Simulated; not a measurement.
Timings for C7H18Sn: PBE, B3LYP and more

C7H18Sn has 26 atoms, and is taken here with a charge of +1 and with spin multiplicity 2. A run at the B3LYP-D4/def2-TZVP level (375 basis functions) took 7.5 s, on one NVIDIA H100 GPU and 2 threads of an AMD EPYC 7R13 (Zen 3), building on an earlier run. Every run below took under ten seconds.

Neighbour distances: Sn–C 2.18 to 2.22 Å, C–C 1.53 Å, C–H 1.11 to 1.12 Å. Single points, run with an electronic-structure code. Settings: def2-TZVP (375 functions); unrestricted; no search from other starts; core potential. Each one ran with one NVIDIA H100 GPU and 2 threads of an AMD EPYC 7R13 (Zen 3).

Method    Energy (hartree)  Wall time  Notes
PBE-D4    −491.29503        7.5 s      started from an earlier run
B3LYP-D4  −491.80163        7.5 s      started from an earlier run
PBE0-D4   −491.35264        9.5 s

No ratio to PBE-D4 is drawn for B3LYP-D4 or PBE0-D4, because of different settings or a start from an earlier run.

The B3LYP-D4 run was launched with:
    dft run in.yaml --threads 2 --pin off --events-out ev --progress --plain --max-ram 32768MiB --backend cuda --devices 0, --max-vram 18GiB

Each time is the wall time of a single run on a host shared with other jobs, which makes it rough. Other jobs may have used the GPU too. The program was a development build of December 2026, and later builds may differ in speed. Results belong to these settings; their convergence is not shown here.
